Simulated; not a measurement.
# How long does CCSDT(Q) take for CHPSi?

CHPSi has 4 atoms, and is taken here with a charge of +1 and with spin multiplicity 2. A run at the CCSDT(Q)/cc-pVDZ level (55 basis functions) took 84 s, on 1 thread of an Arm Neoverse V1. Every run below took under five minutes.

Neighbour distances: C–P 1.64 Å, Si–C 1.70 Å, P–H 1.44 Å. Single points, computed with an electronic-structure code. Each run used 1 thread of an Arm Neoverse V1.

| Method | Basis | Energy (hartree) | Correlation energy (hartree) | Wall time | Notes |
| --- | --- | --- | --- | --- | --- |
| LDA | cc-pVDZ (55 functions) | −666.34311 | – | 3.0 s | unrestricted |
| PBE | cc-pVDZ (55 functions) | −668.77667 | – | 5.5 s | unrestricted |
| r²SCAN | cc-pVDZ (55 functions) | −669.04817 | – | 6.5 s | unrestricted; also forces |
| HF | cc-pVDZ (55 functions) | −667.74333 | – | 2.6 s | unrestricted |
| B3LYP | cc-pVDZ (55 functions) | −669.16806 | – | 2.7 s | unrestricted |
| PBE0 | cc-pVDZ (55 functions) | −668.82650 | – | 3.8 s | unrestricted; also forces |
| ωB97X-V | cc-pVDZ (55 functions) | −669.00421 | – | 12 s | unrestricted |
| B2PLYP | cc-pVDZ (55 functions) | −668.83642 | – | 6.5 s | 11 frozen orbitals; unrestricted |
| MP2 | 6-31G* (55 functions) | −667.96393 | −0.26361 | 4.0 s | 11 frozen orbitals; restricted open-shell |
| RPA@PBE | cc-pVDZ (55 functions) | −668.21653 | −0.51288 | 7.5 s | 11 frozen orbitals; unrestricted |
| MRCISD+Q(9,9) | cc-pVDZ (55 functions) | −668.07199 | – | 31 s | frozen core; restricted open-shell |
| BCCD | cc-pVDZ (55 functions) | −668.05532 | −0.31199 | 15 s | 11 frozen orbitals; unrestricted |
| CCSD(T) | cc-pVDZ (55 functions) | −668.07239 | −0.33586 | 16 s | 11 frozen orbitals; restricted open-shell |
| CCSDT | STO-3G (24 functions) | −660.37262 | −0.16385 | 6.5 s | 11 frozen orbitals; unrestricted |
| CCSDT(Q) | cc-pVDZ (55 functions) | −668.07604 | −0.33270 | 84 s | 11 frozen orbitals; unrestricted |

No ratio to PBE/cc-pVDZ is drawn for the higher levels, because of different settings or searches for a lower state. ⟨S²⟩ of the unrestricted determinant reaches 1.25, against 0.75 for a pure spin state. The T1 diagnostic reaches 0.084, so coupled cluster is less dependable here than usual.

The CCSDT(Q)/cc-pVDZ run was launched with `dft run in.yaml --threads 1 --pin off --events-out ev --progress --plain --max-ram 2393MiB`.

Each time is the wall time of a single run on a shared host, where other jobs can slow it. The program was a development build of December 2026, and later builds may differ in speed. Unless noted, its times include a search for a lower state from other starts. Results belong to these settings; their convergence is not shown here.
